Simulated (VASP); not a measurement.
# Pt at 3 levels of theory: results, times and hardware

The system is a crystal of composition Pt. A relaxation of cell and atoms at the r²SCAN level (3 atoms, 6×6×4 k mesh) took 16 min in VASP, with 1 MPI rank on an Intel Xeon 6975P-C (Granite Rapids).

Starting cell: 3 atoms, space group P3_121, edges of 3.666, 3.666 and 4.159 Å, angles of 90°, 90° and 120°, 16.13 Å³ per atom. Relaxations of cell and atoms, computed with VASP 6.6.1. Settings: a 6×6×4 k mesh; no spin polarisation.

| Method | Basis | Relaxed volume (Å³/atom) | Gap (eV) | Wall time | Hardware |
| --- | --- | --- | --- | --- | --- |
| PBE | PAW (Pt), 600 eV | 18.04 | none | 2.2 min | 1 MPI rank, Intel Xeon 6975P-C (Granite Rapids) |
| PBEsol | PAW (Pt), 600 eV | 17.30 | none | 9.6 min | 1 MPI rank, Intel Xeon Platinum 8559C (Emerald Rapids) |
| r²SCAN | PAW (Pt), 550 eV | 17.68 | none | 16 min | 1 MPI rank, Intel Xeon 6975P-C (Granite Rapids) |

No ratio to PBE is drawn for r²SCAN, since the runs differ in settings. The time of r²SCAN includes a first relaxation with PBE, which took 2.2 min.

Each step of the r²SCAN run was launched with `mpirun -np 1 vasp_std > vasp.out`.

Each time is the wall time of a single run on a host shared with other jobs, which makes it rough. The results hold for the settings shown, and need not be converged.
